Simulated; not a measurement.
# C2H6AlInO: results and run times by method

C2H6AlInO (SMILES C=[C]([InH2])[O][AlH2]) has 11 atoms, and is taken here as neutral and with spin multiplicity 1. A run at the CCSD(T)/def2-TZVPP level (269 basis functions) took 5.3 min, on 4 threads of an Arm Neoverse V1. Every run below took under ten minutes.

Neighbour distances include: In–C 2.16 Å, Al–O 1.70 Å, C–O 1.35 Å, C–C 1.34 Å. Single points, computed with an electronic-structure code. Settings: core potential. Each one ran with 4 threads of an Arm Neoverse V1.

| Method | Basis | Energy (hartree) | Correlation energy (hartree) | HOMO–LUMO gap (eV) | Dipole (D) | Wall time | Notes |
| --- | --- | --- | --- | --- | --- | --- | --- |
| BLYP-D4 | def2-TZVPP (269 functions) | −587.57881 | – | 3.23 | – | 2.9 s |  |
| revPBE-D4 | def2-TZVPP (269 functions) | −587.62121 | – | 3.37 | – | 2.7 s |  |
| B97M-V | def2-TZVPP (269 functions) | −587.58349 | – | 3.55 | – | 14 s |  |
| r²SCAN-D4 | def2-TZVPP (269 functions) | −587.60822 | – | 3.75 | 0.62 | 7.0 s | also forces |
| HSE06-D4 | def2-TZVPP (269 functions) | −587.34202 | – | 4.40 | – | 4.9 s |  |
| PBE0-D4 | def2-TZVPP (269 functions) | −587.35832 | – | 5.15 | – | 4.4 s |  |
| r²SCANh-D4 | def2-TZVPP (269 functions) | −587.58355 | – | 4.43 | – | 7.5 s |  |
| PBE-QIDH | def2-TZVPP (269 functions) | −587.03434 | – | – | – | 8.5 s | 12 frozen orbitals |
| MP2 | def2-QZVPP (503 functions) | −586.44273 | −1.16133 | – | – | 29 s | 12 frozen orbitals |
| RPA@PBE | def2-TZVPP (269 functions) | −586.67820 | −1.48611 | – | – | 8.5 s | 12 frozen orbitals |
| CCSD(T) | def2-TZVPP (269 functions) | −586.26219 | −0.99676 | – | – | 5.3 min | 12 frozen orbitals |

At the same numerical settings on the same kind of machine, PBE-QIDH/def2-TZVPP took about 2.9 times as long as BLYP-D4/def2-TZVPP, RPA@PBE/def2-TZVPP about 2.9 times and CCSD(T)/def2-TZVPP about 110 times. No ratio to BLYP-D4/def2-TZVPP is drawn for r²SCAN-D4/def2-TZVPP or MP2/def2-QZVPP, since the runs differ in settings.

The CCSD(T)/def2-TZVPP run was launched with `dft run in.yaml --threads 4 --pin off --events-out ev --progress --plain --max-ram 10444MiB`.

Times are wall-clock times, each measured once on a shared host, where other jobs can slow it. The program was a development build of December 2026, and later builds may differ in speed. Unless noted, its times include a search for a lower state from other starts. Results belong to these settings; their convergence is not shown here.
